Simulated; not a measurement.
# Timings for Rb4Br3: PBE, RPA@PBE and more

Rb4Br3 has 7 atoms, and is taken here with a charge of +1 and with spin multiplicity 1. A run at the RPA@PBE/def2-TZVP level (276 basis functions) needed 17 s, on 4 threads of an Arm Neoverse V2, building on an earlier run. Every run below took under a minute.

Neighbour distances: Rb–Rb 4.64 to 4.65 Å, Rb–Br 3.27 to 3.36 Å. Single points, computed with an electronic-structure code. Settings: def2-TZVP (276 functions); no search from other starts; core potential; started from an earlier run. Each run used 4 threads of an Arm Neoverse V2.

| Method | Energy (hartree) | Correlation energy (hartree) | HOMO–LUMO gap (eV) | Wall time | Notes |
| --- | --- | --- | --- | --- | --- |
| PBE-D4 | −7817.94030 | – | 4.14 | 8.5 s | also forces |
| r²SCAN-D4 | −7819.13740 | – | 5.10 | 13 s |  |
| HF | −7812.76416 | – | 10.02 | 12 s |  |
| LC-ωPBE | −7818.16516 | – | 9.80 | 10 s |  |
| PBE0-D4 | −7818.22016 | – | 5.90 | 14 s |  |
| MP2 | −7813.88790 | −1.12358 | – | 9.5 s | 27 frozen orbitals |
| RPA@PBE | −7814.39513 | −1.68211 | – | 17 s | 27 frozen orbitals |

No ratio to PBE-D4 is drawn for the higher levels, since the runs differ in settings.

The RPA@PBE run was launched with `dft run in.yaml --threads 4 --pin off --events-out ev --progress --plain --max-ram 4787MiB`.

Times are wall-clock times, each measured once on a shared host, where other jobs can slow it. The times of the program are those of a development build of December 2026. Results belong to these settings; their convergence is not shown here.
